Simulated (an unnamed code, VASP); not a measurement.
# LaZr6O16: results and run times by method

The system is a supercell of composition LaZr6O16 with a charge of −4 per cell. A run at the HSE06 level (23 atoms, 1×1×1 shifted k mesh) took 26 s in the unnamed code, on 8 threads of an Intel Xeon Platinum 8375C (Ice Lake).

Cell: 23 atoms, edges of 7.511, 6.818 and 7.376 Å, angles of 63.8°, 65.7° and 61.7°, 12.54 Å³ per atom. Single points with forces, computed with the unnamed code. Settings: spin-polarised; total moment held. Each one ran with 8 threads of an Intel Xeon Platinum 8375C (Ice Lake).

| Method | Basis | k mesh | Gap (eV) | Largest force (eV/Å) | Net moment (μB) | Wall time |
| --- | --- | --- | --- | --- | --- | --- |
| PBE | PAW (an earlier set), 420 eV | 2×2×2 shifted | 0.56 | 0.338 | 1.00 | 7.7 s |
| r²SCAN | PAW (an earlier set), 500 eV | 1×1×1 shifted | 0.94 | 0.283 | 1.00 | 7.9 s |
| HSE06 | PAW (an earlier set), 420 eV | 1×1×1 shifted | 2.00 | 0.740 | 1.00 | 26 s |

No ratio to PBE is drawn for r²SCAN or HSE06, since the runs differ in settings. At one k point in this cell, the results of HSE06 may be off.

Another structure of this composition: 23 atoms, edges of 7.358 Å, angles of 121°, 121° and 88.2°, 12.05 Å³ per atom. Single points with forces, stress and populations, run with VASP 6.6.1. Settings: a 1×1×1 k mesh; spin-polarised; total moment held.

| Method | Basis | Largest force (eV/Å) | Net moment (μB) | Hardware | Notes |
| --- | --- | --- | --- | --- | --- |
| PBE | PAW (La, O, Zr_sv), 520 eV | 0.057 | 1.00 | 1 MPI rank, AMD EPYC (Zen 5) |  |
| r²SCANh | PAW (La, O, Zr_sv), 580 eV | 0.307 | 1.00 | 1 × NVIDIA H100 + 1 MPI rank, AMD EPYC 7R13 (Zen 3) | PRECFOCK = Fast |

The HSE06 run was launched with `dft run input.yaml --threads 8 --pin off --max-ram 18841MiB --backend cpu --events-out ev --progress --plain --runs-dir out`.

Each time is the wall time of a single run on a shared host, where other jobs can slow it. The times of the unnamed code are those of a development build of December 2026. With spin, its times can include a search for a lower state. Gaps lie between the cell's highest filled and lowest empty level on the k mesh. The 1×1×1 mesh is coarse, and a denser one would cost more. Results belong to these settings; their convergence is not shown here.
